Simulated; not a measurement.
# How long does CCSD(T) take for C2HBeF?

C2HBeF (SMILES F[C]1=[CH][Be]1) has 5 atoms, and is taken here as neutral and with spin multiplicity 1. A run at the CCSD(T)/def2-TZVPP level (126 basis functions) took 19 s, on 1 thread of an Arm Neoverse V1.

Neighbour distances: C–F 1.37 Å, C–C 1.36 Å, Be–C 1.62 to 1.64 Å, C–H 1.08 Å. Single points, computed with an electronic-structure code. Each run used 1 thread of an Arm Neoverse V1.

| Method | Basis | Energy (hartree) | Wall time | Notes |
| --- | --- | --- | --- | --- |
| r²SCAN-D4 | def2-SVP (56 functions) | −191.02300 | 1.4 s | no search from other starts |
| HF | STO-3G (21 functions) | −187.72879 | 0.10 s |  |

No cost ratio is given, since the runs differ in settings.

Another geometry was used too. Neighbour distances: C–F 1.32 Å, C–C 1.37 Å, Be–C 1.57 to 1.58 Å, C–H 1.09 Å. Single point, computed with an electronic-structure code. Settings: def2-TZVPP (126 functions). CCSD(T) (3 frozen orbitals) took 19 s on 1 thread of an Arm Neoverse V1. Result: energy −190.99905 hartree, correlation energy −0.66196 hartree.

The CCSD(T)/def2-TZVPP run was launched with `dft run input.yaml --threads 1 --pin off --max-ram 2610MiB --events-out events.jsonl --progress --plain --runs-dir runs`.

Times are wall-clock times, each measured once on a shared host, where other jobs can slow it. The times of the program are those of a development build of December 2026. Unless noted, its times include a search for a lower state from other starts. The results hold for the settings shown, and need not be converged.
